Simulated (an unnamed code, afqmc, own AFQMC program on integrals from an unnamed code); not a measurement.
# The cost of calculations on BGe

BGe has 2 atoms, and is taken here as neutral and with spin multiplicity 4, which need not be its ground state. A run at the CCSDT(Q)/aug-cc-pVTZ level (105 basis functions) took 10 s in the unnamed code, on one NVIDIA H100 GPU and 2 threads of an AMD EPYC 7R13 (Zen 3).

Neighbour distances: B–Ge 1.99 Å. Single points, run with the unnamed code.

| Method | Basis | Energy (hartree) | Correlation energy (hartree) | Dipole (D) | Wall time | Hardware | Notes |
| --- | --- | --- | --- | --- | --- | --- | --- |
| LDA | cc-pVDZ (41 functions) | −2098.20956 | – | – | 0.57 s | 1 thread, AMD EPYC 7R43 (Zen 3) | unrestricted |
| PBE | cc-pVDZ (41 functions) | −2101.30737 | – | – | 0.85 s | 1 thread, AMD EPYC 7R43 (Zen 3) | unrestricted |
| B97M-V | cc-pVDZ (41 functions) | −2101.27705 | – | – | 2.9 s | 1 thread, AMD EPYC 7R43 (Zen 3) | unrestricted |
| r²SCAN | cc-pVDZ (41 functions) | −2101.63382 | – | 0.59 | 2.1 s | 1 thread, AMD EPYC 7R43 (Zen 3) | unrestricted; also forces |
| HF | cc-pVDZ (41 functions) | −2099.89307 | – | – | 0.78 s | 1 thread, AMD EPYC 7R43 (Zen 3) | unrestricted |
| B3LYP | cc-pVDZ (41 functions) | −2101.70776 | – | – | 1.2 s | 1 thread, AMD EPYC 7R43 (Zen 3) | unrestricted |
| PBE0 | cc-pVDZ (41 functions) | −2101.36186 | – | 0.76 | 1.4 s | 1 thread, AMD EPYC 7R43 (Zen 3) | unrestricted; also forces |
| ωB97M-V | cc-pVDZ (41 functions) | −2101.53335 | – | 0.76 | 4.4 s | 1 thread, AMD EPYC 7R43 (Zen 3) | unrestricted; also forces |
| B2PLYP | cc-pVDZ (41 functions) | −2101.21321 | – | – | 1.4 s | 1 thread, AMD EPYC 7R43 (Zen 3) | 15 frozen orbitals; unrestricted |
| MP2 | def2-SVPD (58 functions) | −2099.87909 | −0.24264 | – | 2.5 s | 1 thread, AMD EPYC 7R43 (Zen 3) | 10 frozen orbitals; unrestricted |
| RPA@PBE | cc-pVDZ (41 functions) | −2100.10090 | −0.23056 | – | 1.1 s | 1 thread, AMD EPYC 7R43 (Zen 3) | 15 frozen orbitals; unrestricted |
| SC-NEVPT2(5,9) | def2-SVP (46 functions) | −2099.75465 | – | – | 9.5 s | 1 thread, AMD EPYC 7R43 (Zen 3) | frozen core; restricted open-shell; also forces |
| CCSD(T) | cc-pVDZ (41 functions) | −2100.03481 | −0.14174 | – | 3.6 s | 1 thread, AMD EPYC 7R43 (Zen 3) | 15 frozen orbitals; unrestricted; also forces |
| CCSD(T) | cc-pVTZ (73 functions) | −2100.13001 | −0.16413 | – | 8.5 s | 1 thread, Arm Neoverse V2 | 15 frozen orbitals; unrestricted; also forces |
| CCSD(T) | def2-QZVPP (146 functions) | −2100.13933 | −0.17225 | – | 6.5 s | 1 × NVIDIA H100 + 2 threads, AMD EPYC 7R13 (Zen 3) | 15 frozen orbitals; restricted open-shell |
| CCSDT(Q) | cc-pVDZ (41 functions) | −2100.03715 | −0.14408 | – | 7.0 s | 1 thread, AMD EPYC 7R43 (Zen 3) | 15 frozen orbitals; unrestricted |
| full CI | cc-pVDZ (41 functions) | −2100.03700 | – | – | 3.3 min | 1 thread, AMD EPYC 7R43 (Zen 3) | 15 frozen orbitals; restricted open-shell |

No ratio to PBE/cc-pVDZ is drawn for the higher levels, because of different hardware or settings or searches for a lower state. CCSDT(Q)/cc-pVDZ lies 2.34 millihartree below CCSD(T)/cc-pVDZ. The T1 diagnostic reaches 0.045, so coupled cluster is less dependable here than usual.

Another geometry was used too. Neighbour distances: B–Ge 1.98 Å. Single point, computed with afqmc (an in-house AFQMC program). Settings: cc-pVDZ (41 functions); unrestricted; 7 correlated electrons; integrals made beforehand. AFQMC/HF (phaseless, with the HF trial state; statistical error 0.78 millihartree) result: energy −2100.03095 hartree.

Another geometry was used too. Neighbour distances: B–Ge 1.92 Å. Single points, computed with the unnamed code. Settings: unrestricted.

| Method | Basis | Energy (hartree) | Correlation energy (hartree) | Wall time | Hardware | Notes |
| --- | --- | --- | --- | --- | --- | --- |
| PBE | aug-cc-pVDZ (59 functions) | −2101.30658 | – | 2.2 s | 1 thread, Arm Neoverse V1 |  |
| RPA@PBE | aug-cc-pVTZ (105 functions) | −2100.21925 | −0.28119 | 6.0 s | 1 × NVIDIA H100 + 2 threads, AMD EPYC 7R13 (Zen 3) | 15 frozen orbitals |
| CCSDT(Q) | aug-cc-pVTZ (105 functions) | −2100.13192 | −0.16553 | 10 s | 1 × NVIDIA H100 + 2 threads, AMD EPYC 7R13 (Zen 3) | 15 frozen orbitals |

No ratio to PBE/aug-cc-pVDZ is drawn for RPA@PBE/aug-cc-pVTZ or CCSDT(Q)/aug-cc-pVTZ, since the runs differ in hardware and settings. The T1 diagnostic reaches 0.048, so coupled cluster is less dependable here than usual. A busy host probably lengthened the runs of RPA@PBE/aug-cc-pVTZ and CCSDT(Q)/aug-cc-pVTZ.

The CCSDT(Q)/aug-cc-pVTZ run was launched with `dft run in.yaml --threads 2 --pin off --events-out ev --progress --plain --max-ram 24576MiB --backend cuda --devices 0, --max-vram 18GiB`.

Times are wall-clock times, each measured once on a shared host, where other jobs can slow it. Other jobs may have used the GPU too. The unnamed code was a development build of December 2026, and later builds may differ in speed. Unless noted, its times include a search for a lower state from other starts. The results hold for the settings shown, and need not be converged.
